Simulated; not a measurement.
# Timings for C4H6BFGe: HF and r²SCAN

C4H6BFGe (SMILES FC1=CB[C]([GeH3])=C1) has 13 atoms, and is taken here as neutral and with spin multiplicity 1. A run at the r²SCAN-D4/def2-SVP level (146 basis functions) needed 4.8 s, on 2 threads of an Arm Neoverse V1. Every run below took under ten seconds.

Neighbour distances include: Ge–C 1.94 Å, C–F 1.34 Å, C–C 1.34 to 1.48 Å, B–C 1.56 to 1.60 Å. Single points, computed with an electronic-structure code. Hardware for each run: 2 threads of an Arm Neoverse V1.

| Method | Basis | Energy (hartree) | HOMO–LUMO gap (eV) | Wall time | Notes |
| --- | --- | --- | --- | --- | --- |
| r²SCAN-D4 | def2-SVP (146 functions) | −2357.02669 | 2.02 | 4.8 s | no search from other starts |
| HF | STO-3G (54 functions) | −2327.23652 | – | 0.51 s |  |

No cost ratio is given, since the runs differ in settings.

The r²SCAN-D4/def2-SVP run was launched with `dft run input.yaml --threads 2 --pin off --max-ram 5220MiB --events-out events.jsonl --progress --plain --runs-dir runs`.

Each time is the wall time of a single run on a host shared with other jobs, which makes it rough. The program was a development build of December 2026, and later builds may differ in speed. Unless noted, its times include a search for a lower state from other starts. Results belong to these settings; their convergence is not shown here.
